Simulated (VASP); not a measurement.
# How long does r²SCAN take for AmIrAs?

The system is a crystal of composition AmIrAs. A run at the r²SCAN level (3 atoms, 10×10×10 k mesh) finished in 26 min in VASP, with 1 MPI rank on an Intel Xeon Platinum 8375C (Ice Lake).

Cell: 3 atoms, space group F-43m, edges of 4.556 Å, angles of 60°, 22.28 Å³ per atom. Single points, run with VASP 6.6.1. Settings: a 10×10×10 k mesh.

| Method | Basis | Gap (eV) | Pressure (GPa) | Net moment (μB) | Wall time | Hardware | Notes |
| --- | --- | --- | --- | --- | --- | --- | --- |
| PBE | PAW (Am, As, Ir), 500 eV | none | −8.8 | – | 1.8 min | 1 MPI rank, AMD EPYC 9R14 (Zen 4) | no spin polarisation |
| r²SCAN | PAW (Am, As, Ir), 800 eV | none | −1.8 | 5.62 | 26 min | 1 MPI rank, Intel Xeon Platinum 8375C (Ice Lake) | spin-polarised; also populations |

No cost ratio is given, since the runs differ in hardware and settings. The time of r²SCAN includes a first step with PBE, which took 10 min.

Each step of the r²SCAN run was launched with `mpirun -np 1 vasp_std > vasp.out`.

Each time is the wall time of a single run on a shared host, where other jobs can slow it. Some runs may not have reached the lowest state. Results belong to these settings; their convergence is not shown here.
